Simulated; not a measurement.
# How long does r²SCAN take for CH6FGeIn?

CH6FGeIn has 10 atoms, and is taken here as neutral and with spin multiplicity 1. A run at the r²SCAN-D4/def2-SVP level (116 basis functions) took 3.3 s, on 2 threads of an Arm Neoverse V1. Every run below took under ten seconds.

Neighbour distances include: In–Ge 3.17 Å, In–F 2.38 Å, Ge–F 2.08 Å, Ge–H 1.77 Å. No bond of normal length joins CH4 and InGeH2F, which come within 3.06 Å. Single points, run with an electronic-structure code. Each one ran with 2 threads of an Arm Neoverse V1.

| Method | Basis | Energy (hartree) | Wall time | Notes |
| --- | --- | --- | --- | --- |
| r²SCAN-D4 | def2-SVP (116 functions) | −2408.35210 | 3.3 s | no search from other starts; core potential |
| HF | STO-3G (61 functions) | −7873.44277 | 1.0 s |  |

No cost ratio is given, since the runs differ in settings.

The r²SCAN-D4/def2-SVP run was launched with `dft run input.yaml --threads 2 --pin off --max-ram 4350MiB --events-out events.jsonl --progress --plain --runs-dir runs`.

Times are wall-clock times, each measured once on a shared host, where other jobs can slow it. The program was a development build of December 2026, and later builds may differ in speed. Unless noted, its times include a search for a lower state from other starts. Results belong to these settings; their convergence is not shown here.
